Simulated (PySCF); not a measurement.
# C6H11As: results and run times by method

C6H11As (SMILES C#CC[As](C)CC) has 18 atoms, and is taken here as neutral and with spin multiplicity 1. An NMR calculation at the PBE0/pcSseg-1 level (198 basis functions) needed 31 s in PySCF, on 1 thread of an Arm Neoverse V1.

Neighbour distances: C–As 1.97 to 2.00 Å, C–C 1.21 to 1.52 Å, C–H 1.07 to 1.10 Å. NMR calculations, run with PySCF 2.14.0 (with in-house routines). Settings: pcSseg-1 (198 functions); density fitting. Hardware for each run: 1 thread of an Arm Neoverse V1.

| Method | Mean C shielding (ppm) | Mean H shielding (ppm) | HOMO–LUMO gap (eV) | Wall time | Notes |
| --- | --- | --- | --- | --- | --- |
| PBE | 140.7 | 29.84 | 5.24 | 45 s |  |
| PBE0 | 145.9 | 29.82 | 7.24 | 31 s | continuum solvent, dichloromethane |

No cost ratio is given, since the runs differ in settings.

Times are wall-clock times, each measured once on a shared host, where other jobs can slow it. The results hold for the settings shown, and need not be converged.
